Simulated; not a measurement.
# How long does CCSD(T) take for GeSiNH6Cl?

GeSiNH6Cl (SMILES Cl[SiH2][NH][GeH3]) has 10 atoms, and is taken here as neutral and with spin multiplicity 1. A run at the CCSD(T)/def2-TZVPP level (247 basis functions) finished in 2.8 min, on 4 threads of an Arm Neoverse V1.

Neighbour distances include: Ge–N 1.85 Å, Si–Cl 2.07 Å, Si–N 1.70 Å, Ge–H 1.53 to 1.54 Å. Single points, run with an electronic-structure code. Each one ran with 4 threads of an Arm Neoverse V1.

| Method | Basis | Energy (hartree) | Correlation energy (hartree) | HOMO–LUMO gap (eV) | Dipole (D) | Wall time | Notes |
| --- | --- | --- | --- | --- | --- | --- | --- |
| LDA | def2-TZVPP (247 functions) | −2878.88485 | – | 5.48 | – | 1.3 s |  |
| revPBE-D4 | def2-TZVPP (247 functions) | −2884.87976 | – | 5.67 | – | 2.2 s |  |
| B97M-V | def2-TZVPP (247 functions) | −2884.60029 | – | 6.19 | – | 9.5 s |  |
| r²SCAN-D4 | def2-TZVPP (247 functions) | −2885.09145 | – | 6.28 | 2.11 | 5.5 s | also forces |
| HSE06-D4 | def2-TZVPP (247 functions) | −2884.57267 | – | 7.02 | – | 4.0 s |  |
| PBE0-D4 | def2-TZVPP (247 functions) | −2884.59030 | – | 7.79 | – | 3.7 s |  |
| r²SCANh-D4 | def2-TZVPP (247 functions) | −2885.07864 | – | 7.06 | – | 6.5 s |  |
| B2PLYP | def2-TZVPP (247 functions) | −2884.52182 | – | – | – | 6.0 s | 20 frozen orbitals |
| MP2 | def2-QZVPP (466 functions) | −2883.04663 | −1.09565 | – | – | 23 s | 20 frozen orbitals |
| RPA@PBE | def2-TZVPP (247 functions) | −2883.12960 | −1.31560 | – | – | 5.0 s | 20 frozen orbitals |
| CCSD(T) | def2-TZVPP (247 functions) | −2882.74944 | −0.86588 | – | – | 2.8 min | 20 frozen orbitals |

With matching settings and hardware, B2PLYP/def2-TZVPP took about 4.6 times as long as LDA/def2-TZVPP, RPA@PBE/def2-TZVPP about 3.9 times and CCSD(T)/def2-TZVPP about 130 times. No ratio to LDA/def2-TZVPP is drawn for r²SCAN-D4/def2-TZVPP or MP2/def2-QZVPP, since the runs differ in settings.

The CCSD(T)/def2-TZVPP run was launched with `dft run in.yaml --threads 4 --pin off --events-out ev --progress --plain --max-ram 10444MiB`.

Each time is the wall time of a single run on a shared host, where other jobs can slow it. The program was a development build of December 2026, and later builds may differ in speed. Unless noted, its times include a search for a lower state from other starts. The results hold for the settings shown, and need not be converged.
